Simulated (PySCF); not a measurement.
# The cost of calculations on C4H6O2S

C4H6O2S (SMILES CC(=S)COC=O) has 13 atoms, and is taken here as neutral and with spin multiplicity 1. An NMR calculation at the PBE0/pcSseg-1 level (156 basis functions) took 19 s in PySCF, on 1 thread of an Arm Neoverse V1. Every run below took under five minutes.

Neighbour distances: C–S 1.62 Å, C–O 1.19 to 1.43 Å, C–C 1.48 to 1.50 Å, C–H 1.09 to 1.10 Å. NMR calculations with field gradients and a triplet excitation, computed with PySCF 2.14.0 (with in-house routines). Settings: density fitting. Each one ran with 1 thread of an Arm Neoverse V1.
- OPBE (def2-TZVP, 259 functions): 63 s; mean C shielding 58.5 ppm, mean H shielding 26.89 ppm, HOMO–LUMO gap 2.28 eV
- PBE (pcseg-1, 132 functions; continuum solvent, dimethylsulfoxide): 14 s; mean C shielding 54.8 ppm, mean H shielding 26.71 ppm, HOMO–LUMO gap 2.40 eV
- PBE0 (pcSseg-1, 156 functions): 19 s; mean C shielding 47.8 ppm, mean H shielding 26.90 ppm, HOMO–LUMO gap 4.41 eV

No ratio to PBE/pcseg-1 is drawn for PBE0/pcSseg-1, since the runs differ in settings.

Each time is the wall time of a single run on a host shared with other jobs, which makes it rough. Results belong to these settings; their convergence is not shown here.
